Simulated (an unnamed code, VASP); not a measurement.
# Ge30Bi: results and run times by method

The system is a supercell of composition Ge30Bi with a charge of −1 per cell. A run at the r²SCANh level (31 atoms, 1×1×1 k mesh) took 12 min in VASP, on one NVIDIA H100 GPU and 4 MPI ranks on an AMD EPYC 7R13 (Zen 3).

Cell: 31 atoms, edges of 9.824 Å, angles of 109.5°, 23.55 Å³ per atom. Single points with forces and stress, computed with VASP 6.6.1. Settings: a 1×1×1 k mesh; no spin polarisation.

| Method | Basis | Largest force (eV/Å) | Wall time | Hardware | Notes |
| --- | --- | --- | --- | --- | --- |
| PBE | PAW (Bi_d, Ge_d), 410 eV | 0.009 | 5.4 min | 1 MPI rank, Intel Xeon |  |
| r²SCANh | PAW (Bi_d, Ge_d), 450 eV | 0.372 | 12 min | 1 × NVIDIA H100 + 4 MPI ranks, AMD EPYC 7R13 (Zen 3) | PRECFOCK = Fast |

No cost ratio is given, since the runs differ in hardware and settings. The time of r²SCANh includes a first step with PBE, which took 1.9 min.

Cell: 31 atoms, edges of 9.824 Å, angles of 109.5°, 23.55 Å³ per atom. Its atoms' positions may differ from those above. Single points with forces, run with the unnamed code. Settings: no spin polarisation. Hardware for each run: one NVIDIA H100 GPU and 2 threads of an AMD EPYC 7R13 (Zen 3).

| Method | Basis | k mesh | Gap (eV) | Largest force (eV/Å) |
| --- | --- | --- | --- | --- |
| PBE | PAW (an earlier set), 420 eV | 2×2×2 shifted | none | 0.107 |
| r²SCAN | PAW (an earlier set), 500 eV | 1×1×1 shifted | none | 0.204 |

Each step of the r²SCANh run was launched with `mpirun -np 4 vasp_gam > vasp.out`.

Each time is the wall time of a single run on a host shared with other jobs, which makes it rough. Other jobs may have used the GPU too. The 1×1×1 mesh is coarse, and a denser one would cost more. Results belong to these settings; their convergence is not shown here.
